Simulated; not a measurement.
# AuSi215 at 2 levels of theory: results, times and hardware

The system is a supercell of composition AuSi215 with a charge of −1 per cell. A run at the HSE06 level (216 atoms, 1×1×1 shifted k mesh) finished in 8.0 min, on one NVIDIA GB200 GPU and 8 threads of an Arm Neoverse V2. Every run below took under ten minutes.

Cell: 216 atoms, edges of 16.298 Å, angles of 90°, 20.04 Å³ per atom. Single point with forces, populations and analysis of states, run with an electronic-structure code. Settings: plane waves to 420 eV with PAW; a 1×1×1 shifted k mesh; spin-polarised; symmetry off. HSE06 took 8.0 min on one NVIDIA GB200 GPU and 8 threads of an Arm Neoverse V2. Result: largest force 0.229 eV/Å.

At one k point in this cell, the results of HSE06 may be off.

Starting cell: 216 atoms, edges of 16.298 Å, angles of 90°, 20.04 Å³ per atom. Its atoms' positions may differ from those above. Relaxation of the atoms, run with an electronic-structure code. Further output: populations. Settings: plane waves to 420 eV with PAW; a 1×1×1 shifted k mesh; spin-polarised; symmetry off. PBEsol took 21 s on one NVIDIA GB200 GPU and 8 threads of an Arm Neoverse V2. Result: gap 0.19 eV, net moment 2.00 μB.

The HSE06 run was launched with `dft run in.yaml --threads 8 --pin off --max-ram 118750MiB --runs-dir r --events-out ev --progress --plain --backend cuda --devices 0, --max-vram 170GiB`.

Times are wall-clock times, each measured once on a shared host, where other jobs can slow it. Other jobs may have used the GPU too. The program was a development build of December 2026, and later builds may differ in speed. With spin, its times can include a search for a lower state. Gaps lie between the cell's highest filled and lowest empty level on the k mesh. The results hold for the settings shown, and need not be converged.
